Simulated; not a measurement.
# CH6BIn: results and run times by method

CH6BIn (SMILES C[BH][InH2]) has 9 atoms, and is taken here as neutral and with spin multiplicity 1. A run at the CCSD(T)/def2-TZVPP level (196 basis functions) finished in 62 s, on 2 threads of an Arm Neoverse V2. Every run below took under five minutes.

Neighbour distances include: In–B 2.25 Å, B–C 1.55 Å, In–H 1.74 Å, C–H 1.09 to 1.10 Å. Single points, computed with an electronic-structure code. Settings: core potential. Each run used 2 threads of an Arm Neoverse V2.

| Method | Basis | Energy (hartree) | Correlation energy (hartree) | HOMO–LUMO gap (eV) | Dipole (D) | Wall time | Notes |
| --- | --- | --- | --- | --- | --- | --- | --- |
| BLYP-D4 | def2-TZVPP (196 functions) | −256.58484 | – | 3.26 | – | 2.3 s |  |
| revPBE-D4 | def2-TZVPP (196 functions) | −256.71070 | – | 3.26 | – | 1.9 s |  |
| B97M-V | def2-TZVPP (196 functions) | −256.68402 | – | 3.74 | – | 9.0 s |  |
| r²SCAN-D4 | def2-TZVPP (196 functions) | −256.68961 | – | 3.76 | 1.71 | 4.1 s | also forces |
| BHLYP-D4 | def2-TZVPP (196 functions) | −256.55235 | – | 6.91 | – | 2.6 s |  |
| HSE06-D4 | def2-TZVPP (196 functions) | −256.57049 | – | 4.46 | – | 2.6 s |  |
| PBE0-D4 | def2-TZVPP (196 functions) | −256.57739 | – | 5.24 | – | 2.4 s |  |
| PBE-QIDH | def2-TZVPP (196 functions) | −256.35723 | – | – | – | 4.7 s | 6 frozen orbitals |
| MP2 | def2-QZVPP (376 functions) | −256.00933 | −0.78034 | – | – | 14 s | 6 frozen orbitals |
| RPA@PBE | def2-TZVPP (196 functions) | −256.13498 | −0.95221 | – | – | 4.7 s | 6 frozen orbitals |
| CCSD(T) | def2-TZVPP (196 functions) | −255.85296 | −0.62855 | – | – | 62 s | 6 frozen orbitals |

At the same numerical settings on the same kind of machine, PBE-QIDH/def2-TZVPP took about 2.0 times as long as BLYP-D4/def2-TZVPP, RPA@PBE/def2-TZVPP about 2.0 times and CCSD(T)/def2-TZVPP about 27 times. No ratio to BLYP-D4/def2-TZVPP is drawn for r²SCAN-D4/def2-TZVPP or MP2/def2-QZVPP, since the runs differ in settings.

The CCSD(T)/def2-TZVPP run was launched with `dft run in.yaml --threads 2 --pin off --events-out ev --progress --plain --max-ram 4352MiB`.

Times are wall-clock times, each measured once on a host shared with other jobs, which makes it rough. The times of the program are those of a development build of December 2026. Unless noted, its times include a search for a lower state from other starts. Results belong to these settings; their convergence is not shown here.
